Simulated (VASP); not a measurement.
# How long does r²SCAN take for CaB2?

The system is a crystal of composition CaB2. A run at the r²SCAN level (3 atoms, 10×10×10 k mesh) needed 7.9 min in VASP, with 1 MPI rank on an Intel Xeon Platinum 8259CL (Cascade Lake). Every run below took under ten minutes.

Starting cell: 3 atoms, space group I4/mmm, edges of 4.369 Å, angles of 138.6°, 138.6° and 59.9°, 12.02 Å³ per atom. Relaxation of cell and atoms, run with VASP 6.6.1. Settings: plane waves to 600 eV with PAW (B, Ca_sv); an 8×8×8 k mesh; no spin polarisation. PBE took 3.8 min with 1 MPI rank on an Intel Xeon 6975P-C (Granite Rapids). Result: relaxed volume 12.10 Å³/atom, no gap.

Another cell: 3 atoms, space group I4/mmm, edges of 4.065 Å, angles of 98.5°, 134.7° and 98.5°, 14.70 Å³ per atom. Single point with forces, stress and fields on a grid, run with VASP 6.6.1. Settings: plane waves to 520 eV with PAW (B, Ca_sv); a 10×10×10 k mesh; no spin polarisation. r²SCAN took 7.9 min with 1 MPI rank on an Intel Xeon Platinum 8259CL (Cascade Lake). Result: gap 0.23 eV, pressure 0.3 GPa.

The time of r²SCAN includes a first step with PBE, which took 1.7 min.

Each step of the r²SCAN run was launched with `mpirun -np 1 vasp_std > vasp.out`.

Each time is the wall time of a single run on a host shared with other jobs, which makes it rough. Gaps are read on the k mesh, which can miss the band edges. The results hold for the settings shown, and need not be converged.
